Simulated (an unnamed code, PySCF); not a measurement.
# Timings for ZrHOI3: PBE, CCSD(T) and more

ZrHOI3 (SMILES [OH][Zr]([I])([I])[I]) has 6 atoms, and is taken here as neutral and with spin multiplicity 1. A run at the CCSD(T)/def2-SVP level (128 basis functions) needed 21 s in the unnamed code, on 4 threads of an Intel Xeon Platinum 8375C (Ice Lake).

Neighbour distances: Zr–I 2.70 Å, Zr–O 1.87 Å, O–H 0.95 Å. Single points, run with the unnamed code. Settings: core potential. Each run used 4 threads of an Intel Xeon Platinum 8375C (Ice Lake).

| Method | Basis | Energy (hartree) | Correlation energy (hartree) | HOMO–LUMO gap (eV) | Dipole (D) | Wall time | Notes |
| --- | --- | --- | --- | --- | --- | --- | --- |
| LDA | def2-TZVPP (251 functions) | −1014.45151 | – | 3.40 | – | 1.4 s |  |
| BLYP-D4 | def2-TZVPP (251 functions) | −1016.14652 | – | 3.39 | – | 2.2 s |  |
| B97M-V | def2-TZVPP (251 functions) | −1016.27396 | – | 3.86 | – | 8.5 s |  |
| r²SCAN-D4 | def2-TZVPP (251 functions) | −1016.67838 | – | 3.82 | 2.68 | 4.3 s | also forces |
| CAM-B3LYP-D4 | def2-TZVPP (251 functions) | −1016.28374 | – | 7.31 | – | 4.7 s |  |
| HSE06-D4 | def2-TZVPP (251 functions) | −1016.28113 | – | 4.42 | – | 4.4 s |  |
| PBE0-D4 | def2-TZVPP (251 functions) | −1016.28996 | – | 5.16 | – | 3.6 s |  |
| PBE-QIDH | def2-TZVPP (251 functions) | −1015.76321 | – | – | – | 8.0 s | 13 frozen orbitals |
| MP2 | def2-TZVPP (251 functions) | −1014.38014 | −2.08405 | – | – | 5.5 s | 13 frozen orbitals |
| RPA@PBE | def2-TZVPP (251 functions) | −1014.92440 | −2.70439 | – | – | 7.0 s | 13 frozen orbitals |
| CCSD(T) | def2-SVP (128 functions) | −1012.99135 | −0.83362 | – | – | 21 s | 13 frozen orbitals |

At the same numerical settings on the same kind of machine, PBE-QIDH/def2-TZVPP took about 5.9 times as long as LDA/def2-TZVPP, MP2/def2-TZVPP about 4.1 times and RPA@PBE/def2-TZVPP about 5.2 times. No ratio to LDA/def2-TZVPP is drawn for r²SCAN-D4/def2-TZVPP or CCSD(T)/def2-SVP, since the runs differ in settings.

Neighbour distances: Zr–I 2.70 Å, Zr–O 1.87 Å, O–H 0.95 Å. Single points, computed with PySCF 2.14.0. Settings: density fitting; core potential. Each one ran with 2 threads of an Intel Xeon Platinum 8259CL (Cascade Lake).

| Method | Basis | Energy (hartree) | Correlation energy (hartree) | HOMO–LUMO gap (eV) | Dipole (D) | Notes |
| --- | --- | --- | --- | --- | --- | --- |
| PBE-D4 | def2-TZVPP (251 functions) | −1016.24225 | – | 3.43 | 2.59 |  |
| r²SCAN-D4 | def2-TZVPP (251 functions) | −1016.67838 | – | 3.82 | 2.68 |  |
| ωB97M-V | def2-TZVPP (251 functions) | −1016.17402 | – | 9.00 | 2.81 |  |
| B2PLYP | def2-TZVPP (251 functions) | −1015.70663 | – | – | – | 13 frozen orbitals |
| MP2 | def2-TZVPP (251 functions) | −1014.38004 | −2.08402 | – | – | 13 frozen orbitals |
| CCSD(T) | def2-SVP (128 functions) | −1012.99135 | −0.83373 | – | – | 13 frozen orbitals |

The CCSD(T)/def2-SVP (unnamed code) run was launched with `dft run in.yaml --threads 4 --pin off --events-out ev --progress --plain --max-ram 11315MiB`.

Times are wall-clock times, each measured once on a shared host, where other jobs can slow it. The unnamed code was a development build of December 2026, and later builds may differ in speed. Unless noted, its times include a search for a lower state from other starts. Results belong to these settings; their convergence is not shown here.
